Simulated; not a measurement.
# How long does CCSD(T) take for C4H5NO2?

C4H5NO2 (SMILES OCc1cnco1) has 12 atoms, and is taken here as neutral and with spin multiplicity 1. A run at the CCSD(T)/def2-SVP level (123 basis functions) needed 22 s, on 2 threads of an Intel Xeon at 2.7 GHz. Every run below took under a minute.

Neighbour distances include: C–O 1.35 to 1.40 Å, C–N 1.29 to 1.38 Å, C–C 1.36 to 1.49 Å, O–H 0.96 Å. Single points, computed with an electronic-structure code. Hardware for each run: 2 threads of an Intel Xeon at 2.7 GHz.

| Method | Basis | Energy (hartree) | Correlation energy (hartree) | Wall time | Notes |
| --- | --- | --- | --- | --- | --- |
| MP2 | def2-TZVPP (287 functions) | −359.97276 | −1.30428 | 13 s | 7 frozen orbitals |
| CCSD(T) | def2-SVP (123 functions) | −359.37392 | −1.12497 | 22 s | 7 frozen orbitals |

No ratio is drawn from the two times, since the runs differ in settings.

Another geometry was used too. Neighbour distances include: C–O 1.34 to 1.41 Å, C–N 1.29 to 1.37 Å, C–C 1.36 to 1.49 Å, O–H 0.96 Å. Single point, computed with an electronic-structure code. Settings: def2-SVP (123 functions); no search from other starts. r²SCAN-D4 took 2.0 s on 2 threads of an Intel Xeon at 2.7 GHz. Result: energy −360.13960 hartree.

The CCSD(T)/def2-SVP run was launched with `dft run input.yaml --threads 2 --pin off --max-ram 4350MiB --events-out events.jsonl --progress --plain --runs-dir runs`.

Times are wall-clock times, each measured once on a shared host, where other jobs can slow it. The program was a development build of December 2026, and later builds may differ in speed. Unless noted, its times include a search for a lower state from other starts. Results belong to these settings; their convergence is not shown here.
